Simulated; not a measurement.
# What HF and r²SCAN cost for ZnSnSiH4O

ZnSnSiH4O has 8 atoms, and is taken here as neutral and with spin multiplicity 1. A run at the r²SCAN-D4/def2-SVP level (109 basis functions) took 3.3 s, on 2 threads of an Arm Neoverse V2. Every run below took under a minute.

Neighbour distances include: Sn–Si 2.75 Å, Zn–O 2.03 Å, Si–O 1.52 Å, Sn–H 1.88 to 1.89 Å. Single points, computed with an electronic-structure code. Each one ran with 2 threads of an Arm Neoverse V2.

| Method | Basis | Energy (hartree) | HOMO–LUMO gap (eV) | Wall time | Notes |
| --- | --- | --- | --- | --- | --- |
| r²SCAN-D4 | def2-SVP (109 functions) | −2360.36010 | 2.80 | 3.3 s | no search from other starts; core potential |
| HF | STO-3G (63 functions) | −8082.14866 | – | 14 s |  |

No cost ratio is given, since the runs differ in settings.

The r²SCAN-D4/def2-SVP run was launched with `dft run input.yaml --threads 2 --pin off --max-ram 4350MiB --events-out events.jsonl --progress --plain --runs-dir runs`.

Each time is the wall time of a single run on a shared host, where other jobs can slow it. The program was a development build of December 2026, and later builds may differ in speed. Unless noted, its times include a search for a lower state from other starts. Results belong to these settings; their convergence is not shown here.
